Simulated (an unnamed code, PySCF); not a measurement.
# What r²SCAN and CCSD(T) cost for C8H7Cl

C8H7Cl (SMILES C=C1C=CC=CC=C1Cl) has 16 atoms, and is taken here as neutral and with spin multiplicity 1. A run at the CCSD(T)/def2-SVP level (165 basis functions) finished in 77 s in the unnamed code, on 4 threads of an Arm Neoverse V1.

Neighbour distances: C–Cl 1.74 Å, C–C 1.35 to 1.47 Å, C–H 1.09 Å. Single points, run with the unnamed code. Each one ran with 4 threads of an Arm Neoverse V1.
- MP2 (def2-TZVPP, 388 functions; 13 frozen orbitals): 20 s; energy −768.02132 hartree, correlation energy −1.45341 hartree
- CCSD(T) (def2-SVP, 165 functions; 13 frozen orbitals): 77 s; energy −767.37143 hartree, correlation energy −1.29631 hartree

No ratio is drawn from the two times, since the runs differ in settings.

Another geometry was used too. Neighbour distances: C–Cl 1.74 Å, C–C 1.34 to 1.46 Å, C–H 1.07 to 1.08 Å. TDDFT calculation with polarisability, computed with PySCF 2.14.0 (with in-house routines). Settings: def2-SVPD (243 functions); density fitting; WP04 (3 singlets and 5 triplets). Result: lowest singlet excitation 2.90 eV, HOMO–LUMO gap 3.21 eV.

Neighbour distances: C–Cl 1.74 Å, C–C 1.34 to 1.46 Å, C–H 1.07 to 1.08 Å. Single point, computed with the unnamed code. Settings: def2-SVP (165 functions); no search from other starts. r²SCAN-D4 took 3.3 s on 4 threads of an Arm Neoverse V1. Result: energy −768.62139 hartree.

The CCSD(T)/def2-SVP run was launched with `dft run input.yaml --threads 4 --pin off --max-ram 7830MiB --events-out events.jsonl --progress --plain --runs-dir runs`.

Times are wall-clock times, each measured once on a host shared with other jobs, which makes it rough. The times of the unnamed code are those of a development build of December 2026. Unless noted, its times include a search for a lower state from other starts. Results belong to these settings; their convergence is not shown here.
